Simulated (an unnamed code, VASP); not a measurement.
# What r²SCAN cost for CaAuH3

The system is a crystal of composition CaAuH3. A relaxation of cell and atoms at the r²SCAN+rVV10 level (5 atoms, 8×8×6 k mesh) finished in 5.5 min in the unnamed code, on 2 threads of an Intel Xeon at 2.5 GHz (Skylake/Cascade Lake).

Starting cell: 5 atoms, space group Cm, edges of 3.725, 3.725 and 6.242 Å, angles of 124.2°, 124.2° and 74.2°, 11.84 Å³ per atom. Relaxation of cell and atoms, run with the unnamed code. Further output: fields on a grid. Settings: plane waves to 500 eV with PAW; an 8×8×6 k mesh; no spin polarisation. r²SCAN+rVV10 took 5.5 min on 2 threads of an Intel Xeon at 2.5 GHz (Skylake/Cascade Lake). Result: relaxed volume 11.89 Å³/atom, no gap.

The cell is the same as at the start above. Single point with forces, stress and fields on a grid, computed with VASP 6.6.1. Settings: plane waves to 500 eV with PAW (Au, Ca_sv, H); a 6×6×4 k mesh; no spin polarisation; PBEsol. Result: no gap, pressure −0.1 GPa, largest force 0.006 eV/Å.

The r²SCAN+rVV10 run was launched with `dft run input.yaml --threads 2 --pin off --max-ram 2211MiB --backend cpu --events-out ev --progress --plain --runs-dir out`.

Each time is the wall time of a single run on a shared host, where other jobs can slow it. The unnamed code was a development build of December 2026, and later builds may differ in speed. The results hold for the settings shown, and need not be converged.
